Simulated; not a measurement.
# How long does CCSD(T) take for C4H2Br2F2?

C4H2Br2F2 (SMILES FC(F)(Br)C#CCBr) has 10 atoms, and is taken here as neutral and with spin multiplicity 1. A run at the CCSD(T)/def2-SVP level (158 basis functions) took 2.2 min, on 4 threads of an Arm Neoverse N1.

Neighbour distances: C–Br 1.98 Å, C–F 1.34 Å, C–C 1.21 to 1.45 Å, C–H 1.10 Å. Single points, computed with an electronic-structure code. Hardware for each run: 4 threads of an Arm Neoverse N1.
- MP2 (def2-TZVPP, 310 functions; 24 frozen orbitals): 20 s; energy −5498.07541 hartree, correlation energy −1.66998 hartree
- CCSD(T) (def2-SVP, 158 functions; 24 frozen orbitals): 2.2 min; energy −5496.75772 hartree, correlation energy −1.40920 hartree

No ratio is drawn from the two times, since the runs differ in settings.

Another geometry was used too. Neighbour distances: C–Br 1.97 to 2.00 Å, C–F 1.34 Å, C–C 1.20 to 1.44 Å, C–H 1.09 Å. Single point, computed with an electronic-structure code. Settings: def2-SVP (158 functions); no search from other starts. r²SCAN-D4 took 3.9 s on 4 threads of an Arm Neoverse N1. Result: energy −5500.46649 hartree.

The CCSD(T)/def2-SVP run was launched with `dft run input.yaml --threads 4 --pin off --max-ram 7830MiB --events-out events.jsonl --progress --plain --runs-dir runs`.

Times are wall-clock times, each measured once on a host shared with other jobs, which makes it rough. The program was a development build of December 2026, and later builds may differ in speed. Unless noted, its times include a search for a lower state from other starts. The results hold for the settings shown, and need not be converged.
